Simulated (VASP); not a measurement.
# HfB4Si2: results and run times by method

The system is a crystal of composition HfB4Si2. A run at the r²SCAN level (7 atoms, 10×8×6 k mesh) finished in 6.8 min in VASP, with 1 MPI rank on an AMD EPYC (Zen 5). Every run below took under ten minutes.

Cell: 7 atoms, space group Pmmm, edges of 3.180, 4.602 and 5.267 Å, angles of 90°, 11.01 Å³ per atom. Single points with forces and stress, run with VASP 6.6.1. Settings: a 10×8×6 k mesh; no spin polarisation.

| Method | Basis | Gap (eV) | Pressure (GPa) | Largest force (eV/Å) | Wall time | Hardware |
| --- | --- | --- | --- | --- | --- | --- |
| PBE | PAW (B, Hf_pv, Si), 520 eV | none | 0.0 | 0.007 | 2.5 min | 1 MPI rank, AMD EPYC 7R43 (Zen 3) |
| r²SCAN | PAW (B, Hf_pv, Si), 550 eV | none | −1.4 | 0.085 | 6.8 min | 1 MPI rank, AMD EPYC (Zen 5) |

No ratio is drawn from the two times, since the runs differ in hardware and settings. The time of r²SCAN includes a first step with PBE, which took 1.8 min.

Each step of the r²SCAN run was launched with `mpirun -np 1 vasp_std > vasp.out`.

Each time is the wall time of a single run on a shared host, where other jobs can slow it. Results belong to these settings; their convergence is not shown here.
